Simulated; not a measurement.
# What PBE and PBE0 cost for C7H18Sn

C7H18Sn has 26 atoms, and is taken here with a charge of +1 and with spin multiplicity 2. A run at the PBE0-D4/def2-TZVP level (375 basis functions) finished in 91 s, on 6 threads of an AMD EPYC 7R43 (Zen 3). Every run below took under ten minutes.

Neighbour distances: Sn–C 2.17 to 2.18 Å, C–C 1.53 Å, C–H 1.10 Å. Single points, run with an electronic-structure code. Settings: def2-TZVP (375 functions); unrestricted; no search from other starts; core potential. Hardware for each run: 6 threads of an AMD EPYC 7R43 (Zen 3).

| Method | Energy (hartree) | Wall time | Notes |
| --- | --- | --- | --- |
| PBE-D4 | −491.27792 | 11 s | started from an earlier run |
| PBE0-D4 | −491.33080 | 91 s |  |
| ωB97M-V | −491.41774 | 5.2 min | started from an earlier run |

No ratio to PBE-D4 is drawn for PBE0-D4 or ωB97M-V, because of different settings or a start from an earlier run.

The PBE0-D4 run was launched with `dft run in.yaml --threads 6 --pin off --events-out ev --progress --plain --max-ram 7833MiB`.

Times are wall-clock times, each measured once on a shared host, where other jobs can slow it. The times of the program are those of a development build of December 2026. Results belong to these settings; their convergence is not shown here.
